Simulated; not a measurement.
# Timings for HgSe: PBE, HSE06 and more

The system is a crystal of composition HgSe. A run at the HSE06 level (6 atoms, 6×6×2 k mesh) needed 96 s, on one NVIDIA H100 GPU and 2 threads of an AMD EPYC 7R13 (Zen 3). Every run below took under five minutes.

Cell: 6 atoms, space group P3_221, edges of 4.300, 4.300 and 9.806 Å, angles of 90°, 90° and 60°, 26.17 Å³ per atom. Single points with forces and stress, run with an electronic-structure code. Settings: no spin polarisation.
- PBE (plane waves to 420 eV with PAW; 6×6×2 mesh; also fields on a grid): 7.2 s on 4 threads of an Arm Neoverse N1; gap 0.85 eV, pressure 2.9 GPa, largest force 0.160 eV/Å
- r²SCAN (plane waves to 500 eV with PAW; 12×12×4 mesh; also bands on a path): 44 s on 2 threads of an AMD EPYC 7R13 (Zen 3); gap 1.08 eV, pressure 1.1 GPa, largest force 0.024 eV/Å
- HSE06 (plane waves to 420 eV with PAW; 6×6×2 mesh; also bands on a path and fields on a grid): 96 s on one NVIDIA H100 GPU and 2 threads of an AMD EPYC 7R13 (Zen 3); gap 1.46 eV, pressure 1.1 GPa, largest force 0.144 eV/Å
- PBE0 (plane waves to 420 eV with PAW; 6×6×2 mesh; also bands on a path and fields on a grid): 1.8 min on one NVIDIA H100 GPU and 2 threads of an AMD EPYC 7R13 (Zen 3); gap 2.07 eV, pressure 1.1 GPa, largest force 0.161 eV/Å

No ratio to PBE is drawn for r²SCAN, HSE06 or PBE0, since the runs differ in hardware and settings. From PBE to HSE06 the gap goes from 0.85 to 1.46 eV.

Starting cell: 6 atoms, space group P3_221, edges of 4.282, 4.282 and 9.785 Å, angles of 90°, 90° and 60°, 25.90 Å³ per atom. Relaxations of cell and atoms, computed with an electronic-structure code. Settings: a 6×6×2 k mesh; no spin polarisation. Each run used 4 threads of an Intel Xeon 6975P-C (Granite Rapids).
- PBE-D4 (plane waves to 420 eV with PAW; also fields on a grid): 9.2 s; relaxed volume 25.92 Å³/atom, gap 0.67 eV
- r²SCAN+rVV10 (plane waves to 500 eV with PAW): 58 s; relaxed volume 26.17 Å³/atom, gap 1.07 eV

No ratio is drawn from the two times, since the runs differ in settings.

The r²SCAN+rVV10 run was launched with `dft run input.yaml --threads 4 --pin off --max-ram 5529MiB --backend cpu --events-out ev --progress --plain --runs-dir out`.

Each time is the wall time of a single run on a shared host, where other jobs can slow it. Other jobs may have used the GPU too. The program was a development build of December 2026, and later builds may differ in speed. Gaps are read on the k mesh, which can miss the band edges. The results hold for the settings shown, and need not be converged.
